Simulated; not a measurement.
# Timings for C3H4LiMg: HF and r²SCAN

C3H4LiMg (SMILES [CH]1[Li]2[MgH][CH2][C]12) has 9 atoms, and is taken here as neutral and with spin multiplicity 2. A run at the r²SCAN-D4/def2-SVP level (89 basis functions) finished in 5.7 s, on 2 threads of an Arm Neoverse N1. Every run below took under ten seconds.

Neighbour distances include: Mg–C 2.29 Å, Li–Mg 2.61 Å, C–C 1.24 to 1.38 Å, Li–C 2.09 to 2.28 Å. Single points, computed with an electronic-structure code. Settings: unrestricted. Each run used 2 threads of an Arm Neoverse N1.
- r²SCAN-D4 (def2-SVP, 89 functions; no search from other starts): 5.7 s; energy −323.96127 hartree
- HF (STO-3G, 33 functions): 0.48 s; energy −318.89176 hartree

No cost ratio is given, since the runs differ in settings.

The r²SCAN-D4/def2-SVP run was launched with `dft run input.yaml --threads 2 --pin off --max-ram 4350MiB --events-out events.jsonl --progress --plain --runs-dir runs`.

Times are wall-clock times, each measured once on a host shared with other jobs, which makes it rough. The times of the program are those of a development build of December 2026. Unless noted, its times include a search for a lower state from other starts. The results hold for the settings shown, and need not be converged.
